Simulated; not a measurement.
Sn22H28: results and run times by method

Sn22H28 has 50 atoms, and is taken here as neutral and with spin multiplicity 1. A run at the MP2/def2-SVP level (712 basis functions) finished in 11 s, on one NVIDIA H100 GPU and 11 threads of an AMD EPYC 7R13 (Zen 3), building on an earlier run. Every run below took under a minute.

Neighbour distances: Sn–Sn 2.82 to 2.83 Å, Sn–H 1.74 to 1.75 Å. Single points, run with an electronic-structure code. Settings: no search from other starts; core potential; started from an earlier run. Each run used one NVIDIA H100 GPU and 11 threads of an AMD EPYC 7R13 (Zen 3).

Method     Basis                       Energy (hartree)  Correlation energy (hartree)  HOMO–LUMO gap (eV)  Dipole (D)  Wall time  Notes
PBE-D4     def2-TZVP (1268 functions)  −4732.05915       –                             2.74                0.18        9.5 s      density fitting; also forces
r²SCAN-D4  def2-TZVP (1268 functions)  −4733.86689       –                             3.10                –           8.5 s      density fitting
PBE0-D4    def2-TZVP (1268 functions)  −4732.30310       –                             4.22                –           9.5 s      density fitting
MP2        def2-SVP (712 functions)    −4712.83064       −2.45822                      –                   –           11 s       88 frozen orbitals

No ratio to PBE-D4/def2-TZVP is drawn for r²SCAN-D4/def2-TZVP, PBE0-D4/def2-TZVP or MP2/def2-SVP, since the runs differ in settings.

The MP2/def2-SVP run was launched with:
    dft run in.yaml --threads 11 --pin off --events-out ev --progress --plain --max-ram 110592MiB --backend cuda --devices 0, --max-vram 75GiB

Each time is the wall time of a single run on a shared host, where other jobs can slow it. The program was a development build of December 2026, and later builds may differ in speed. The results hold for the settings shown, and need not be converged.
